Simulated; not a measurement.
How long does r²SCAN take for Sb5S2?

The system is a crystal of composition Sb5S2. A run at the r²SCAN level (7 atoms, 12×12×12 k mesh) finished in 3.6 min, on 1 thread of an Arm Neoverse V1. Every run below took under ten minutes.

Cell: 7 atoms, space group R-3m, edges of 13.547 Å, angles of 17.5°, 28.03 Å³ per atom. Single points with forces and stress, computed with an electronic-structure code. Settings: a 12×12×12 k mesh; no spin polarisation. Each one ran with 1 thread of an Arm Neoverse V1.

Method  Basis        Gap (eV)  Pressure (GPa)  Largest force (eV/Å)  Wall time  Notes
PBE     PAW, 420 eV  none      0.0             0.003                 7.9 min    also bands on a path, DOS, Bader charges, populations and fields on a grid
r²SCAN  PAW, 500 eV  none      −1.0            0.305                 3.6 min

No ratio is drawn from the two times, since the runs differ in settings.

The r²SCAN run was launched with:
    dft run input.yaml --threads 1 --pin off --max-ram 2560MiB --backend cpu --events-out ev --progress --plain --runs-dir out

Each time is the wall time of a single run on a shared host, where other jobs can slow it. The program was a development build of December 2026, and later builds may differ in speed. The results hold for the settings shown, and need not be converged.
